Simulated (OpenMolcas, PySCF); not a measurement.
# How long for C2H3O?

C2H3O (SMILES C1=[O+]C1) has 6 atoms, and is taken here with a charge of +1 and with spin multiplicity 1.

Neighbour distances: C–O 1.23 to 1.56 Å, C–C 1.43 Å, C–H 1.10 Å. Single points, computed with PySCF 2.14.0 (with in-house routines). Settings: def2-TZVP (111 functions); density fitting. Each run used 1 thread of an Arm Neoverse V1.
- OPBE: 3.1 s; energy −152.83806 hartree, HOMO–LUMO gap 5.40 eV
- TPSS-D3(BJ): 5.5 s; energy −152.93293 hartree, HOMO–LUMO gap 5.57 eV
- HF: 0.40 s; energy −152.02741 hartree, HOMO–LUMO gap 16.12 eV
- LC-ωPBE: 3.2 s; energy −152.79596 hartree, HOMO–LUMO gap 13.55 eV
- PBE0-D3(BJ): 1.2 s; energy −152.72354 hartree, HOMO–LUMO gap 8.02 eV

On like hardware and at like settings, LC-ωPBE took about as long as OPBE. No ratio to OPBE is drawn for TPSS-D3(BJ) or PBE0-D3(BJ), because of different settings or a very short run.

Another geometry was used too. Neighbour distances: C–O 1.35 to 1.43 Å, C–C 1.45 Å, C–H 1.07 to 1.09 Å. Single point, computed with OpenMolcas 26.06. Settings: def-SVP (57 functions), CCSD(T) (3 frozen orbitals). Result: energy −152.26921 hartree, correlation energy −0.48530 hartree.

The CCSD(T)/def-SVP run was launched with `pymolcas test.inp > test.log`.

Times are wall-clock times, each measured once on a shared host, where other jobs can slow it. The results hold for the settings shown, and need not be converged.
